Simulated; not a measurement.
How long does PBE0 take for Al13As14H34?

Al13As14H34 has 61 atoms, and is taken here with a charge of +1 and with spin multiplicity 3, which need not be its ground state. A run at the PBE0-D4/def2-TZVP level (1357 basis functions) needed 84 s, on one NVIDIA H100 GPU and 11 threads of an AMD EPYC 7R13 (Zen 3).

Neighbour distances: Al–As 2.43 to 2.57 Å, As–H 1.52 to 1.53 Å, Al–H 1.59 to 1.62 Å. Single points, run with an electronic-structure code. Settings: def2-TZVP (1357 functions); unrestricted; no search from other starts; density fitting. Hardware for each run: one NVIDIA H100 GPU and 11 threads of an AMD EPYC 7R13 (Zen 3).

Method   Energy (hartree)  Wall time  Notes
PBE-D4   −34468.47363      26 s       started from an earlier run
PBE0-D4  −34469.71557      84 s

No ratio is drawn from the two times, since the runs differ in settings.

The PBE0-D4 run was launched with:
    dft run in.yaml --threads 11 --pin off --events-out ev --progress --plain --max-ram 174080MiB --backend cuda --devices 0, --max-vram 75GiB

Each time is the wall time of a single run on a shared host, where other jobs can slow it. The program was a development build of December 2026, and later builds may differ in speed. Results belong to these settings; their convergence is not shown here.
